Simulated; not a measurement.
The cost of calculations on C5H8

C5H8 (SMILES C=C=CCC) has 13 atoms, and is taken here as neutral and with spin multiplicity 1. A run at the CCSD(T)/def2-SVP level (110 basis functions) needed 63 s, on 1 thread of an Arm Neoverse V1. Every run below took under five minutes.

Neighbour distances: C–C 1.30 to 1.52 Å, C–H 1.09 to 1.10 Å. Single points, run with an electronic-structure code.

Method    Basis                     Energy (hartree)  Correlation energy (hartree)  HOMO–LUMO gap (eV)  Wall time  Hardware                   Notes
BLYP      def2-SVP (110 functions)  −195.02924        –                             5.55                9.3 s      1 thread, Arm Neoverse V1
PBE       def2-SVP (110 functions)  −194.86814        –                             5.56                9.3 s      1 thread, Arm Neoverse V1
r²SCAN    def2-SVP (110 functions)  −195.01277        –                             6.02                15 s       1 thread, Arm Neoverse V1
HF        def2-SVP (110 functions)  −193.79574        –                             14.16               5.1 s      1 thread, Arm Neoverse V1
B3LYP     def2-SVP (110 functions)  −195.14793        –                             7.31                11 s       1 thread, Arm Neoverse V1
PBE0      def2-SVP (110 functions)  −194.90009        –                             7.77                11 s       1 thread, Arm Neoverse V1
ωB97M-V   def2-SVP (110 functions)  −195.02789        –                             12.11               1.7 min    1 thread, Arm Neoverse V1
B2PLYP    def2-SVP (110 functions)  −194.90845        –                             –                   18 s       1 thread, Arm Neoverse V1  5 frozen orbitals
MP2       def2-SVP (110 functions)  −194.47311        −0.67737                      –                   6.0 s      1 thread, Arm Neoverse V1  5 frozen orbitals
RPA@PBE   def2-SVP (110 functions)  −194.88407        −1.12323                      –                   19 s       1 thread, Arm Neoverse V1  5 frozen orbitals
CCSD(T)   def2-SVP (110 functions)  −194.55776        −0.76201                      –                   63 s       1 thread, Arm Neoverse V1  5 frozen orbitals
CCSDT     STO-3G (33 functions)     −191.95503        −0.36975                      –                   5.1 s      1 thread, Arm Neoverse V2  5 frozen orbitals
CCSDT(Q)  STO-3G (33 functions)     −191.95577        −0.37050                      –                   9.9 s      1 thread, Arm Neoverse V2  5 frozen orbitals

At the same numerical settings on the same kind of machine, B2PLYP/def2-SVP took about 1.9 times as long as PBE/def2-SVP, MP2/def2-SVP about 0.65 times and RPA@PBE/def2-SVP about 2.0 times. A ratio under one can come from fewer iterations or a quieter host. No ratio to PBE/def2-SVP is drawn for CCSD(T)/def2-SVP, CCSDT/STO-3G or CCSDT(Q)/STO-3G, since the runs differ in hardware or settings. MP2/def2-SVP gives 89 % of the correlation energy of CCSD(T)/def2-SVP.

The CCSD(T)/def2-SVP run was launched with:
    dft run molecule.yaml --threads 1 --pin off --max-ram 3480MiB --events-out events.jsonl --progress --plain --runs-dir runs

Times are wall-clock times, each measured once on a host shared with other jobs, which makes it rough. The times of the program are those of a development build of December 2026. Unless noted, its times include a search for a lower state from other starts. The results hold for the settings shown, and need not be converged.
